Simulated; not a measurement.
# Timings for C2H6GeO: LDA, CCSD(T) and more

C2H6GeO (SMILES C=[C](O)[GeH3]) has 10 atoms, and is taken here as neutral and with spin multiplicity 1. A run at the CCSD(T)/def2-TZVPP level (225 basis functions) needed 2.2 min, on 4 threads of an Arm Neoverse V1. Every run below took under five minutes.

Neighbour distances include: Ge–C 1.95 Å, C–O 1.37 Å, C–C 1.33 Å, Ge–H 1.53 to 1.54 Å. Single points, computed with an electronic-structure code. Each one ran with 4 threads of an Arm Neoverse V1.

| Method | Basis | Energy (hartree) | Correlation energy (hartree) | HOMO–LUMO gap (eV) | Dipole (D) | Wall time | Notes |
| --- | --- | --- | --- | --- | --- | --- | --- |
| LDA | def2-TZVPP (225 functions) | −2227.62017 | – | 4.87 | – | 1.1 s |  |
| revPBE-D4 | def2-TZVPP (225 functions) | −2231.88478 | – | 4.93 | – | 1.8 s |  |
| B97M-V | def2-TZVPP (225 functions) | −2231.66387 | – | 5.39 | – | 8.0 s |  |
| r²SCAN-D4 | def2-TZVPP (225 functions) | −2231.97727 | – | 5.33 | 1.30 | 4.4 s | also forces |
| HSE06-D4 | def2-TZVPP (225 functions) | −2231.62665 | – | 6.28 | – | 2.9 s |  |
| PBE0-D4 | def2-TZVPP (225 functions) | −2231.63486 | – | 7.06 | – | 2.4 s |  |
| ωB97X-V | def2-TZVPP (225 functions) | −2231.83140 | – | 11.34 | – | 7.0 s |  |
| B2PLYP | def2-TZVPP (225 functions) | −2231.57812 | – | – | – | 4.7 s | 12 frozen orbitals |
| MP2 | def2-QZVPP (440 functions) | −2230.66207 | −1.13305 | – | – | 27 s | 12 frozen orbitals |
| RPA@PBE | def2-TZVPP (225 functions) | −2230.75135 | −1.33393 | – | – | 6.0 s | 12 frozen orbitals |
| CCSD(T) | def2-TZVPP (225 functions) | −2230.37167 | −0.89204 | – | – | 2.2 min | 12 frozen orbitals |

At the same numerical settings on the same kind of machine, B2PLYP/def2-TZVPP took about 4.2 times as long as LDA/def2-TZVPP, RPA@PBE/def2-TZVPP about 5.5 times and CCSD(T)/def2-TZVPP about 120 times. No ratio to LDA/def2-TZVPP is drawn for r²SCAN-D4/def2-TZVPP or MP2/def2-QZVPP, since the runs differ in settings.

The CCSD(T)/def2-TZVPP run was launched with `dft run in.yaml --threads 4 --pin off --events-out ev --progress --plain --max-ram 10444MiB`.

Times are wall-clock times, each measured once on a host shared with other jobs, which makes it rough. The times of the program are those of a development build of December 2026. Unless noted, its times include a search for a lower state from other starts. Results belong to these settings; their convergence is not shown here.
